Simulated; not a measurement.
# What PBE and HSE06 cost for BSi52

The system is a supercell of composition BSi52. A run at the HSE06 level (53 atoms, 1×1×1 shifted k mesh) needed 3.2 min, on 8 threads of an Arm Neoverse V1. Every run below took under five minutes.

Cell: 53 atoms, edges of 11.603 Å, angles of 60°, 20.84 Å³ per atom. Single points with forces, computed with an electronic-structure code. Settings: spin-polarised; total moment held. Hardware for each run: 8 threads of an Arm Neoverse V1.
- PBE (plane waves to 420 eV with PAW (an earlier set); 2×2×2 shifted mesh): 40 s; no gap, largest force 0.211 eV/Å, net moment 1.00 μB
- r²SCAN (plane waves to 500 eV with PAW (an earlier set); 1×1×1 shifted mesh): 31 s; gap 0.64 eV, largest force 0.159 eV/Å, net moment 1.00 μB
- HSE06 (plane waves to 420 eV with PAW (an earlier set); 1×1×1 shifted mesh): 3.2 min; largest force 0.227 eV/Å

No ratio to PBE is drawn for r²SCAN or HSE06, since the runs differ in settings. At one k point in this cell, the results of HSE06 may be off.

The HSE06 run was launched with `dft run input.yaml --threads 8 --pin off --max-ram 18841MiB --backend cpu --events-out ev --progress --plain --runs-dir out`.

Times are wall-clock times, each measured once on a shared host, where other jobs can slow it. The times of the program are those of a development build of December 2026. With spin, its times can include a search for a lower state. Gaps lie between the cell's highest filled and lowest empty level on the k mesh. The results hold for the settings shown, and need not be converged.
